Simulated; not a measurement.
# Timings for AlSbPO: r²SCAN, CCSD(T) and more

AlSbPO (SMILES [O]1[Al]2[P][Sb]12) has 4 atoms, and is taken here as neutral and with spin multiplicity 2. A run at the CCSD(T)/def2-SVP level (76 basis functions) took 16 s, on 1 thread of an Intel Xeon 6975P-C (Granite Rapids). Every run below took under a minute.

Neighbour distances include: Sb–P 2.38 Å, Al–Sb 2.83 Å, Sb–O 2.05 Å, Al–P 2.46 Å. Single points, computed with an electronic-structure code. Settings: unrestricted; core potential. Each one ran with 1 thread of an Intel Xeon 6975P-C (Granite Rapids).

| Method | Basis | Energy (hartree) | Correlation energy (hartree) | Wall time | Notes |
| --- | --- | --- | --- | --- | --- |
| MP2 | def2-TZVPP (165 functions) | −897.62111 | −0.74577 | 38 s | 15 frozen orbitals |
| CCSD(T) | def2-SVP (76 functions) | −897.04053 | −0.48105 | 16 s | 15 frozen orbitals |

No ratio is drawn from the two times, since the runs differ in settings. ⟨S²⟩ of the unrestricted determinant reaches 1.43, against 0.75 for a pure spin state. The T1 diagnostic reaches 0.053, so coupled cluster is less dependable here than usual.

Another geometry was used too. Neighbour distances include: Sb–P 2.39 Å, Al–Sb 2.89 Å, Sb–O 2.05 Å, Al–P 2.42 Å. Single point, computed with an electronic-structure code. Settings: def2-SVP (76 functions); unrestricted; no search from other starts; core potential. r²SCAN-D4 took 3.9 s on 1 thread of an Intel Xeon 6975P-C (Granite Rapids). Result: energy −899.05025 hartree.

The CCSD(T)/def2-SVP run was launched with `dft run input.yaml --threads 1 --pin off --max-ram 2610MiB --events-out events.jsonl --progress --plain --runs-dir runs`.

Times are wall-clock times, each measured once on a host shared with other jobs, which makes it rough. The times of the program are those of a development build of December 2026. Unless noted, its times include a search for a lower state from other starts. The results hold for the settings shown, and need not be converged.
